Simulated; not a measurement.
# The cost of calculations on LuOBr

The system is a crystal of composition LuOBr. A run at the r²SCAN level (6 atoms, 6×6×4 k mesh) needed 19 s, on 1 thread of an Intel Xeon 6975P-C (Granite Rapids). Every run below took under five minutes.

Starting cell: 6 atoms, space group C2/m, edges of 3.794, 3.794 and 8.848 Å, angles of 90.6°, 90.6° and 90°, 21.23 Å³ per atom. Relaxation of cell and atoms, computed with an electronic-structure code. Settings: plane waves to 420 eV with PAW; a 6×6×4 k mesh; no spin polarisation. PBE took 2.3 min on 1 thread of an Intel Xeon 6975P-C (Granite Rapids). Result: relaxed volume 22.46 Å³/atom, gap 4.30 eV.

Another cell: 6 atoms, edges of 3.781, 3.781 and 9.423 Å, angles of 90.1°, 90.1° and 90°, 22.46 Å³ per atom. Single point with forces and stress, run with an electronic-structure code. Settings: plane waves to 500 eV with PAW; a 6×6×4 k mesh; no spin polarisation. r²SCAN took 19 s on 1 thread of an Intel Xeon 6975P-C (Granite Rapids). Result: gap 4.98 eV, pressure −2.1 GPa, largest force 0.255 eV/Å.

The r²SCAN run was launched with `dft run input.yaml --threads 1 --pin off --max-ram 2560MiB --backend cpu --events-out ev --progress --plain --runs-dir out`.

Times are wall-clock times, each measured once on a host shared with other jobs, which makes it rough. The times of the program are those of a development build of December 2026. Gaps are read on the k mesh, which can miss the band edges. The results hold for the settings shown, and need not be converged.
